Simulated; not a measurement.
# What LDA and CCSD(T) cost for C3H4FN

C3H4FN (SMILES NC1=C(F)C1) has 9 atoms, and is taken here as neutral and with spin multiplicity 1. A run at the CCSD(T)/def2-TZVPP level (211 basis functions) needed 1.7 min, on 2 threads of an Arm Neoverse V2. Every run below took under five minutes.

Neighbour distances include: C–F 1.32 Å, C–N 1.36 Å, C–C 1.28 to 1.52 Å, N–H 1.01 Å. Single points, run with an electronic-structure code. Hardware for each run: 2 threads of an Arm Neoverse V2.

| Method | Basis | Energy (hartree) | Correlation energy (hartree) | HOMO–LUMO gap (eV) | Dipole (D) | Wall time | Notes |
| --- | --- | --- | --- | --- | --- | --- | --- |
| LDA | def2-TZVPP (211 functions) | −269.17698 | – | 4.69 | – | 1.2 s |  |
| revPBE-D4 | def2-TZVPP (211 functions) | −271.26571 | – | 4.64 | – | 2.0 s |  |
| B97M-V | def2-TZVPP (211 functions) | −271.28053 | – | 5.16 | – | 9.0 s |  |
| r²SCAN-D4 | def2-TZVPP (211 functions) | −271.18191 | – | 5.54 | 2.64 | 4.6 s | also forces |
| HSE06-D4 | def2-TZVPP (211 functions) | −271.01764 | – | 5.93 | – | 2.6 s |  |
| PBE0-D4 | def2-TZVPP (211 functions) | −271.03136 | – | 6.70 | – | 2.5 s |  |
| ωB97X-V | def2-TZVPP (211 functions) | −271.23568 | – | 10.88 | – | 7.5 s |  |
| B2PLYP | def2-TZVPP (211 functions) | −271.12004 | – | – | – | 5.0 s | 5 frozen orbitals |
| MP2 | def2-QZVPP (405 functions) | −270.82682 | −1.00329 | – | – | 19 s | 5 frozen orbitals |
| RPA@PBE | def2-TZVPP (211 functions) | −271.21423 | −1.45499 | – | – | 5.0 s | 5 frozen orbitals |
| CCSD(T) | def2-TZVPP (211 functions) | −270.80466 | −0.99317 | – | – | 1.7 min | 5 frozen orbitals |

On like hardware and at like settings, B2PLYP/def2-TZVPP took about 4.2 times as long as LDA/def2-TZVPP, RPA@PBE/def2-TZVPP about 4.2 times and CCSD(T)/def2-TZVPP about 83 times. No ratio to LDA/def2-TZVPP is drawn for r²SCAN-D4/def2-TZVPP or MP2/def2-QZVPP, since the runs differ in settings.

The CCSD(T)/def2-TZVPP run was launched with `dft run in.yaml --threads 2 --pin off --events-out ev --progress --plain --max-ram 4352MiB`.

Times are wall-clock times, each measured once on a shared host, where other jobs can slow it. The program was a development build of December 2026, and later builds may differ in speed. Unless noted, its times include a search for a lower state from other starts. Results belong to these settings; their convergence is not shown here.
